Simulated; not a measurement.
The cost of calculations on MnF2

The system is a crystal of composition MnF2. A relaxation of cell and atoms at the HSE06 level (6 atoms, 3×3×4 k mesh) needed 6.4 min, on 8 threads of an Intel Xeon at 2.5 GHz (Skylake/Cascade Lake).

Starting cell: 6 atoms, space group P4_2/mnm, edges of 4.874, 4.874 and 3.311 Å, angles of 90°, 13.11 Å³ per atom. Relaxations of cell and atoms, computed with an electronic-structure code. Further output: populations and fields on a grid. Settings: spin-polarised.

Method  Basis        k mesh  Relaxed volume (Å³/atom)  Gap (eV)  Wall time  Hardware
PBE     PAW, 420 eV  8×8×12  13.48                     2.24      2.3 min    4 threads, Arm Neoverse V1
r²SCAN  PAW, 500 eV  6×6×8   13.01                     3.00      2.7 min    4 threads, Intel Xeon Platinum 8259CL (Cascade Lake)
HSE06   PAW, 420 eV  3×3×4   13.25                     4.82      6.4 min    8 threads, Intel Xeon at 2.5 GHz (Skylake/Cascade Lake)

No ratio to PBE is drawn for r²SCAN or HSE06, since the runs differ in hardware and settings.

The HSE06 run was launched with:
    dft run input.yaml --threads 8 --pin off --max-ram 24576MiB --backend cpu --events-out ev --progress --plain --runs-dir out

Each time is the wall time of a single run on a shared host, where other jobs can slow it. The program was a development build of December 2026, and later builds may differ in speed. With spin, its times can include a search for a lower state. Gaps are read on the k mesh, which can miss the band edges. Some runs may not have reached the lowest state. The results hold for the settings shown, and need not be converged.
